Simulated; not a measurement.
# What LDA and r²SCAN cost for Ru36F

The system is a supercell of composition Ru36F. A run at the r²SCAN level (37 atoms, 2×2×2 k mesh) needed 24 s, on one NVIDIA H100 GPU and 2 threads of an AMD EPYC 7R13 (Zen 3).

Cell: 37 atoms, edges of 8.168, 8.168 and 8.574 Å, angles of 90°, 90° and 120°, 13.39 Å³ per atom. Single points with forces, run with an electronic-structure code. Settings: a 2×2×2 k mesh; no spin polarisation. Each run used one NVIDIA H100 GPU and 2 threads of an AMD EPYC 7R13 (Zen 3).
- LDA (plane waves to 420 eV with PAW (an earlier set)): 29 s; no gap, largest force 0.111 eV/Å
- PBEsol (plane waves to 420 eV with PAW (an earlier set)): 22 s; no gap, largest force 0.044 eV/Å
- r²SCAN (plane waves to 500 eV with PAW (an earlier set)): 24 s; no gap, largest force 0.101 eV/Å

No ratio to LDA is drawn for r²SCAN, since the runs differ in settings.

Each time is the wall time of a single run on a host shared with other jobs, which makes it rough. Other jobs may have used the GPU too. The program was a development build of December 2026, and later builds may differ in speed. The results hold for the settings shown, and need not be converged.
